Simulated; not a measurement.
# Timings for InSiNH6: HF and r²SCAN

InSiNH6 (SMILES [NH3+][InH2-][SiH]) has 9 atoms, and is taken here as neutral and with spin multiplicity 3, which need not be its ground state. A run at the r²SCAN-D4/def2-SVP level (88 basis functions) finished in 3.6 s, on 2 threads of an Arm Neoverse V2.

Neighbour distances include: In–Si 2.59 Å, In–N 2.59 Å, In–H 1.80 to 1.82 Å, Si–H 1.51 Å. Single points, computed with an electronic-structure code. Settings: unrestricted. Each one ran with 2 threads of an Arm Neoverse V2.

| Method | Basis | Energy (hartree) | Wall time | Notes |
| --- | --- | --- | --- | --- |
| r²SCAN-D4 | def2-SVP (88 functions) | −537.76012 | 3.6 s | no search from other starts; core potential |
| HF | STO-3G (47 functions) | −6025.59115 | 0.56 s |  |

No ratio is drawn from the two times, since the runs differ in settings.

The r²SCAN-D4/def2-SVP run was launched with `dft run input.yaml --threads 2 --pin off --max-ram 4350MiB --events-out events.jsonl --progress --plain --runs-dir runs`.

Times are wall-clock times, each measured once on a host shared with other jobs, which makes it rough. The times of the program are those of a development build of December 2026. Unless noted, its times include a search for a lower state from other starts. The results hold for the settings shown, and need not be converged.
